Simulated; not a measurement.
Timings for AuC63: PBEsol and HSE06

The system is a supercell of composition AuC63 with a charge of −1 per cell. A run at the HSE06 level (64 atoms, 1×1×1 shifted k mesh) finished in 8.6 s, on one NVIDIA GB300 GPU and 8 threads of an Arm Neoverse V2. Every run below took under ten seconds.

Cell: 64 atoms, edges of 7.108 Å, angles of 90°, 5.61 Å³ per atom. Single point with forces, populations and analysis of states, computed with an electronic-structure code. Settings: plane waves to 420 eV with PAW; a 1×1×1 shifted k mesh; no spin polarisation; symmetry off. HSE06 took 8.6 s on one NVIDIA GB300 GPU and 8 threads of an Arm Neoverse V2. Result: largest force 0.419 eV/Å.

At one k point in this cell, the results of HSE06 may be off.

Starting cell: 64 atoms, edges of 7.108 Å, angles of 90°, 5.61 Å³ per atom. Its atoms' positions may differ from those above. Relaxation of the atoms, run with an electronic-structure code. Further output: populations. Settings: plane waves to 420 eV with PAW; a 1×1×1 shifted k mesh; no spin polarisation; symmetry off. PBEsol took 6.5 s on one NVIDIA GB300 GPU and 8 threads of an Arm Neoverse V2. Result: gap 0.14 eV.

The HSE06 run was launched with:
    dft run in.yaml --threads 8 --pin off --max-ram 118750MiB --runs-dir r --events-out ev --progress --plain --backend cuda --devices 0,

Times are wall-clock times, each measured once on a shared host, where other jobs can slow it. Other jobs may have used the GPU too. The program was a development build of December 2026, and later builds may differ in speed. Gaps lie between the cell's highest filled and lowest empty level on the k mesh. The 1×1×1 mesh is coarse, and a denser one would cost more. The results hold for the settings shown, and need not be converged.
